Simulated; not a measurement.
# The cost of calculations on In12P12H30

In12P12H30 has 54 atoms, and is taken here as neutral and with spin multiplicity 1. A run at the PBE0-D4/def2-SVP level (678 basis functions) took 14 s, on one NVIDIA H100 GPU and 4 threads of an AMD EPYC 7R13 (Zen 3), building on an earlier run. Every run below took under a minute.

Neighbour distances: In–P 2.53 to 2.68 Å, In–H 1.74 to 1.75 Å, P–H 1.43 Å. Single points, run with an electronic-structure code. Settings: def2-SVP (678 functions); no search from other starts; density fitting; core potential; started from an earlier run. Each one ran with one NVIDIA H100 GPU and 4 threads of an AMD EPYC 7R13 (Zen 3).

| Method | Energy (hartree) | HOMO–LUMO gap (eV) | Dipole (D) | Wall time | Notes |
| --- | --- | --- | --- | --- | --- |
| PBE-D4 | −6393.22683 | 3.45 | 1.62 | 11 s | also forces |
| r²SCAN-D4 | −6395.66554 | 3.85 | – | 9.5 s |  |
| PBE0-D4 | −6393.64325 | 5.08 | 1.78 | 14 s | also forces |

No ratio to PBE-D4 is drawn for r²SCAN-D4 or PBE0-D4, because of different settings or a start from an earlier run.

The PBE0-D4 run was launched with `dft run in.yaml --threads 4 --pin off --events-out ev --progress --plain --max-ram 66560MiB --backend cuda --devices 0, --max-vram 37GiB`.

Times are wall-clock times, each measured once on a host shared with other jobs, which makes it rough. Other jobs may have used the GPU too. The program was a development build of December 2026, and later builds may differ in speed. The results hold for the settings shown, and need not be converged.
